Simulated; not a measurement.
C3H5B: results and run times by method

C3H5B has 9 atoms, and is taken here with a charge of +1 and with spin multiplicity 2. A run at the MP2/def2-QZVPP level (378 basis functions) needed 54 s, on 2 threads of an Arm Neoverse V1.

Neighbour distances: C–C 1.36 to 1.50 Å, B–C 1.50 to 1.82 Å, C–H 1.08 to 1.09 Å, B–H 1.19 Å. Single points, run with an electronic-structure code. Settings: unrestricted. Hardware for each run: 2 threads of an Arm Neoverse V1.

Method     Basis                       Energy (hartree)  Correlation energy (hartree)  Wall time  Notes
PBE-D4     def2-TZVPP (194 functions)  −141.60173        –                             6.5 s
r²SCAN-D4  def2-TZVPP (194 functions)  −141.71130        –                             13 s
B3LYP-D4   def2-TZVPP (194 functions)  −141.81341        –                             8.0 s
PBE0-D4    def2-TZVPP (194 functions)  −141.62098        –                             7.5 s
ωB97M-V    def2-TZVPP (194 functions)  −141.72572        –                             27 s
B2PLYP     def2-TZVPP (194 functions)  −141.65687        –                             11 s       4 frozen orbitals
MP2        def2-TZVPP (194 functions)  −141.38598        −0.52550                      8.0 s      4 frozen orbitals
MP2        def2-QZVPP (378 functions)  −141.42709        −0.56023                      54 s       4 frozen orbitals

No ratio to PBE-D4/def2-TZVPP is drawn for the higher levels, because of different settings or searches for a lower state.

The MP2/def2-QZVPP run was launched with:
    dft run in.yaml --threads 2 --pin off --events-out ev --progress --plain --max-ram 4352MiB

Times are wall-clock times, each measured once on a host shared with other jobs, which makes it rough. The program was a development build of December 2026, and later builds may differ in speed. Unless noted, its times include a search for a lower state from other starts. Results belong to these settings; their convergence is not shown here.
